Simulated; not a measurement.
B3N3H6SO at 3 levels of theory: results, times and hardware

B3N3H6SO (SMILES OB1NBN(S)BN1) has 14 atoms, and is taken here as neutral and with spin multiplicity 1. A run at the CCSD(T)/def2-SVP level (146 basis functions) finished in 57 s, on 2 threads of an Arm Neoverse V2. Every run below took under a minute.

Neighbour distances include: N–S 1.74 Å, B–O 1.37 Å, B–N 1.42 to 1.45 Å, S–H 1.36 Å. Single points, run with an electronic-structure code. Each one ran with 2 threads of an Arm Neoverse V2.

Method   Basis                       Energy (hartree)  Correlation energy (hartree)  Wall time  Notes
MP2      def2-TZVPP (343 functions)  −715.03117        −1.30696                      15 s       12 frozen orbitals
CCSD(T)  def2-SVP (146 functions)    −714.35814        −1.13561                      57 s       12 frozen orbitals

No ratio is drawn from the two times, since the runs differ in settings.

Another geometry was used too. Neighbour distances include: N–S 1.73 Å, B–O 1.36 Å, B–N 1.41 to 1.43 Å, S–H 1.34 Å. Single point, run with an electronic-structure code. Settings: def2-SVP (146 functions); no search from other starts. r²SCAN-D4 took 3.9 s on 2 threads of an Arm Neoverse V2. Result: energy −715.55091 hartree, HOMO–LUMO gap 5.51 eV.

The CCSD(T)/def2-SVP run was launched with:
    dft run input.yaml --threads 2 --pin off --max-ram 5220MiB --events-out events.jsonl --progress --plain --runs-dir runs

Times are wall-clock times, each measured once on a host shared with other jobs, which makes it rough. The times of the program are those of a development build of December 2026. Unless noted, its times include a search for a lower state from other starts. Results belong to these settings; their convergence is not shown here.
